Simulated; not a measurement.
# What PBE and CCSD(T) cost for Cs5

Cs5 has 5 atoms, and is taken here with a charge of −1 and with spin multiplicity 1. A run at the CCSD(T)/def2-TZVPD level (160 basis functions) took 2.9 min, on 4 threads of an Arm Neoverse V1, building on an earlier run. Every run below took under five minutes.

Neighbour distances: Cs–Cs 5.01 to 5.74 Å. Single points, run with an electronic-structure code. Settings: def2-TZVPD (160 functions); no search from other starts; core potential; started from an earlier run. Hardware for each run: 4 threads of an Arm Neoverse V1.

| Method | Energy (hartree) | Correlation energy (hartree) | HOMO–LUMO gap (eV) | Wall time | Notes |
| --- | --- | --- | --- | --- | --- |
| PBE | −100.82129 | – | 0.16 | 6.0 s | also forces |
| r²SCAN | −100.81015 | – | 0.22 | 11 s |  |
| HSE06 | −100.77299 | – | 0.20 | 6.0 s |  |
| PBE0 | −100.77492 | – | 0.60 | 6.5 s |  |
| r²SCAN0 | −100.72526 | – | 0.62 | 12 s |  |
| CCSD(T) | −99.91722 | −0.64959 | – | 2.9 min | no frozen orbitals |

No ratio to PBE is drawn for the higher levels, since the runs differ in settings. The highest filled level lies above zero in at least one run, where the extra charge is then held only by the finite basis.

The CCSD(T) run was launched with `dft run in.yaml --threads 4 --pin off --events-out ev --progress --plain --max-ram 3916MiB`.

Each time is the wall time of a single run on a shared host, where other jobs can slow it. The times of the program are those of a development build of December 2026. Results belong to these settings; their convergence is not shown here.
